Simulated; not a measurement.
# How long does r²SCAN take for NaBaSbSe3?

The system is a periodic cell of composition NaBaSbSe3. A relaxation of cell and atoms at the r²SCAN level (24 atoms, 4×2×4 k mesh) finished in 8.1 min, on 6 threads of an Intel Xeon Platinum 8488C (Sapphire Rapids). Every run below took under ten minutes.

Starting cell: 24 atoms, space group P2_1/c, edges of 6.291, 14.800 and 8.072 Å, angles of 90°, 105.5° and 90°, 30.18 Å³ per atom. Relaxations of cell and atoms, computed with an electronic-structure code. Settings: a 4×2×4 k mesh; no spin polarisation. Each run used 6 threads of an Intel Xeon Platinum 8488C (Sapphire Rapids).
- PBE (plane waves to 420 eV with PAW (an earlier set)): 5.5 min; relaxed volume 31.46 Å³/atom, gap 1.50 eV
- PBEsol (plane waves to 420 eV with PAW (an earlier set)): 5.9 min; relaxed volume 29.40 Å³/atom, gap 1.41 eV
- r²SCAN (plane waves to 500 eV with PAW (an earlier set)): 8.1 min; relaxed volume 30.90 Å³/atom, gap 1.88 eV

No ratio to PBE is drawn for r²SCAN, since the runs differ in settings.

The r²SCAN run was launched with `dft run input.yaml --threads 6 --pin off --max-ram 14336MiB --backend cpu --events-out ev --progress --plain --runs-dir out`.

Times are wall-clock times, each measured once on a host shared with other jobs, which makes it rough. The program was a development build of December 2026, and later builds may differ in speed. Gaps are read on the k mesh, which can miss the band edges. Results belong to these settings; their convergence is not shown here.
